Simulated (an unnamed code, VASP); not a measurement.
# What r²SCAN cost for CaPdI4

The system is a crystal of composition CaPdI4. A relaxation of cell and atoms at the r²SCAN+rVV10 level (6 atoms, 4×4×4 k mesh) took 47 min in VASP, with 1 MPI rank on an AMD EPYC (Zen 5).

Starting cell: 6 atoms, space group P4/mmm, edges of 5.120, 5.120 and 7.412 Å, angles of 90°, 32.39 Å³ per atom. Relaxation of cell and atoms, computed with VASP 6.6.1. Settings: plane waves to 550 eV with PAW (Ca_sv, I, Pd); a 4×4×4 k mesh; no spin polarisation. r²SCAN+rVV10 took 47 min with 1 MPI rank on an AMD EPYC (Zen 5). Result: relaxed volume 33.95 Å³/atom, no gap.

The time of r²SCAN+rVV10 includes a first relaxation with PBE, which took 6.0 min.

Starting cell: 6 atoms, space group P1, edges of 5.070, 5.144 and 7.441 Å, angles of 90.3°, 89.7° and 90.3°, 32.34 Å³ per atom. Relaxation of cell and atoms, run with the unnamed code. Settings: plane waves to 420 eV with PAW; a 4×4×2 k mesh; no spin polarisation. PBEsol result: relaxed volume 35.89 Å³/atom, gap 0.75 eV.

Each step of the r²SCAN+rVV10 run was launched with `mpirun -np 1 vasp_std > vasp.out`.

Each time is the wall time of a single run on a host shared with other jobs, which makes it rough. The unnamed code was a development build of December 2026. Gaps are read on the k mesh, which can miss the band edges. Results belong to these settings; their convergence is not shown here.
